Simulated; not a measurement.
CH7AlBNO: results and run times by method

CH7AlBNO has 12 atoms, and is taken here as neutral and with spin multiplicity 1. A run at the CCSD(T)/def2-TZVPP level (264 basis functions) took 2.2 min, on 4 threads of an Arm Neoverse V2. Every run below took under five minutes.

Neighbour distances include: Al–O 1.93 Å, Al–C 1.96 Å, C–O 1.57 Å, C–N 1.41 Å. Single points, run with an electronic-structure code. Each run used 4 threads of an Arm Neoverse V2.

Method     Basis                       Energy (hartree)  Correlation energy (hartree)  HOMO–LUMO gap (eV)  Dipole (D)  Wall time  Notes
PBE-D4     def2-TZVPP (264 functions)  −439.28499        –                             4.52                1.36        2.3 s      also forces
r²SCAN-D4  def2-TZVPP (264 functions)  −439.52854        –                             5.10                1.43        4.2 s      also forces
B3LYP-D4   def2-TZVPP (264 functions)  −439.71569        –                             6.31                1.38        3.8 s      also forces
PBE0-D4    def2-TZVPP (264 functions)  −439.32367        –                             6.74                –           2.4 s
ωB97X-V    def2-TZVPP (264 functions)  −439.56745        –                             11.17               –           7.0 s
B2PLYP     def2-TZVPP (264 functions)  −439.39179        –                             –                   –           4.6 s      9 frozen orbitals
MP2        def2-QZVPP (508 functions)  −438.83569        −0.86707                      –                   –           21 s       9 frozen orbitals
CCSD(T)    def2-TZVPP (264 functions)  −438.83655        −0.88459                      –                   –           2.2 min    9 frozen orbitals

With matching settings and hardware, r²SCAN-D4/def2-TZVPP took about 1.9 times as long as PBE-D4/def2-TZVPP, and B3LYP-D4/def2-TZVPP about 1.7 times. No ratio to PBE-D4/def2-TZVPP is drawn for the other higher levels, since the runs differ in settings.

The CCSD(T)/def2-TZVPP run was launched with:
    dft run in.yaml --threads 4 --pin off --events-out ev --progress --plain --max-ram 10444MiB

Times are wall-clock times, each measured once on a shared host, where other jobs can slow it. The program was a development build of December 2026, and later builds may differ in speed. Unless noted, its times include a search for a lower state from other starts. The results hold for the settings shown, and need not be converged.
